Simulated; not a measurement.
# How long does r²SCAN take for Cu2SnS3?

The system is a crystal of composition Cu2SnS3. A relaxation of cell and atoms at the r²SCAN level (12 atoms, 4×4×4 k mesh) finished in 16 min, on 2 threads of an Arm Neoverse N1, building on an earlier run.

Starting cell: 12 atoms, space group Cc, edges of 6.632, 6.632 and 6.638 Å, angles of 80.5°, 80.5° and 120.1°, 19.87 Å³ per atom. Relaxation of cell and atoms, computed with an electronic-structure code. Further output: DOS, populations and fields on a grid. Settings: plane waves to 500 eV with PAW; a 4×4×4 k mesh; no spin polarisation; started from an earlier run. r²SCAN took 16 min on 2 threads of an Arm Neoverse N1. Result: relaxed volume 19.98 Å³/atom, gap 0.09 eV.

Starting cell: 12 atoms, space group Cc, edges of 6.654, 6.654 and 6.658 Å, angles of 99.6°, 99.6° and 120°, 20.06 Å³ per atom. Relaxation of cell and atoms, run with an electronic-structure code. Settings: plane waves to 420 eV with PAW; a 4×4×4 k mesh; no spin polarisation. PBE took 2.8 min on 4 threads of an Intel Xeon at 2.5 GHz (Skylake/Cascade Lake). Result: relaxed volume 20.60 Å³/atom, gap 0.09 eV.

The r²SCAN run was launched with `dft run input.yaml --threads 2 --pin off --max-ram 3584MiB --backend cpu --events-out ev --progress --plain --runs-dir out`.

Each time is the wall time of a single run on a shared host, where other jobs can slow it. The times of the program are those of a development build of December 2026. Gaps are read on the k mesh, which can miss the band edges. Results belong to these settings; their convergence is not shown here.
